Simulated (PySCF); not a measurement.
How long does CAM-B3LYP take for COYb?

COYb has 3 atoms, and is taken here with a charge of +2 and with spin multiplicity 1. A run at the CAM-B3LYP level (109 basis functions) took 5.8 s in PySCF, on 2 threads of an Arm Neoverse V1, building on an earlier run. Every run below took under ten seconds.

Neighbour distances: Yb–C 2.65 Å, C–O 1.11 Å. Single points with forces, computed with PySCF 2.14.0. Settings: Yb def2-SVP with ECP28, C def2-SVP, O def2-SVP (109 functions); density fitting; started from an earlier run. Each run used 2 threads of an Arm Neoverse V1.

Method     Energy (hartree)  HOMO–LUMO gap (eV)  Wall time
M06-L      −1271.29556       3.09                6.6 s
CAM-B3LYP  −1271.73723       8.79                5.8 s

No cost ratio is given, because of a start from an earlier run.

The CAM-B3LYP run was launched with:
    OMP_NUM_THREADS=2 python run.py

Each time is the wall time of a single run on a shared host, where other jobs can slow it. Results belong to these settings; their convergence is not shown here.
